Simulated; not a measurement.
Timings for NaBNH2: PBE, CCSD(T) and more

NaBNH2 has 5 atoms, and is taken here with a charge of −1 and with spin multiplicity 1. A run at the CCSD(T)/def2-TZVPPD level (143 basis functions) needed 27 s, on 2 threads of an Arm Neoverse V1. Every run below took under a minute.

Neighbour distances: Na–B 3.02 Å, B–N 1.40 Å, N–H 1.01 Å. Single points, run with an electronic-structure code. Settings: def2-TZVPPD (143 functions). Each run used 2 threads of an Arm Neoverse V1.

Method     Energy (hartree)  Correlation energy (hartree)  HOMO–LUMO gap (eV)  Wall time  Notes
PBE-D4     −242.86033        –                             –                   2.0 s
r²SCAN-D4  −242.99188        –                             –                   4.1 s
B3LYP-D4   −243.10839        –                             –                   2.7 s
PBE0-D4    −242.87388        –                             1.36                2.6 s
ωB97M-V    −243.01760        –                             –                   14 s
CCSD(T)    −242.64775        −0.53635                      –                   27 s       3 frozen orbitals

At the same numerical settings on the same kind of machine, r²SCAN-D4 took about 2.0 times as long as PBE-D4, ωB97M-V about 6.6 times and CCSD(T) about 13 times. The highest filled level lies above zero in at least one run, where the extra charge is then held only by the finite basis. The T1 diagnostic reaches 0.057, so coupled cluster is less dependable here than usual.

The CCSD(T) run was launched with:
    dft run in.yaml --threads 2 --pin off --events-out ev --progress --plain --max-ram 4352MiB

Each time is the wall time of a single run on a host shared with other jobs, which makes it rough. The program was a development build of December 2026, and later builds may differ in speed. Unless noted, its times include a search for a lower state from other starts. Results belong to these settings; their convergence is not shown here.
